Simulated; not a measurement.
# The cost of calculations on Bi2O3

The system is a crystal of composition Bi2O3. A run at the r²SCAN level (20 atoms, 3×3×3 k mesh) took 33 s, on 1 thread of an Intel Xeon Platinum 8375C (Ice Lake). Every run below took under a minute.

Cell: 20 atoms, space group Fd-3m, edges of 7.947 Å, angles of 60°, 17.74 Å³ per atom. Single points with forces, stress, populations and field gradients, run with an electronic-structure code. Settings: a 3×3×3 k mesh; no spin polarisation. Hardware for each run: 1 thread of an Intel Xeon Platinum 8375C (Ice Lake).
- PBE (plane waves to 420 eV with PAW): 12 s; gap 2.59 eV, pressure 3.2 GPa, largest force 0.150 eV/Å
- r²SCAN (plane waves to 500 eV with PAW; also fields on a grid): 33 s; gap 2.99 eV, pressure −0.8 GPa, largest force 0.272 eV/Å

No cost ratio is given, since the runs differ in settings.

The r²SCAN run was launched with `dft run input.yaml --threads 1 --pin off --max-ram 2560MiB --backend cpu --events-out ev --progress --plain --runs-dir out`.

Each time is the wall time of a single run on a host shared with other jobs, which makes it rough. The times of the program are those of a development build of December 2026. Gaps are read on the k mesh, which can miss the band edges. The results hold for the settings shown, and need not be converged.
